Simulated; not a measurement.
# How long does r²SCAN take for C5H9NOS?

C5H9NOS (SMILES CCC=NC(=O)CS) has 17 atoms, and is taken here as neutral and with spin multiplicity 1. A run at the r²SCAN-D4/def2-SVP level (161 basis functions) finished in 2.5 s, on 4 threads of an Arm Neoverse V2. Every run below took under ten seconds.

Neighbour distances include: C–S 1.82 Å, C–O 1.21 Å, C–N 1.25 to 1.35 Å, C–C 1.49 to 1.53 Å. Single points, run with an electronic-structure code. Each one ran with 4 threads of an Arm Neoverse V2.
- r²SCAN-D4 (def2-SVP, 161 functions; no search from other starts): 2.5 s; energy −723.52229 hartree
- HF (STO-3G, 53 functions): 0.22 s; energy −712.96225 hartree

No cost ratio is given, since the runs differ in settings.

The r²SCAN-D4/def2-SVP run was launched with `dft run input.yaml --threads 4 --pin off --max-ram 7830MiB --events-out events.jsonl --progress --plain --runs-dir runs`.

Each time is the wall time of a single run on a shared host, where other jobs can slow it. The program was a development build of December 2026, and later builds may differ in speed. Unless noted, its times include a search for a lower state from other starts. The results hold for the settings shown, and need not be converged.
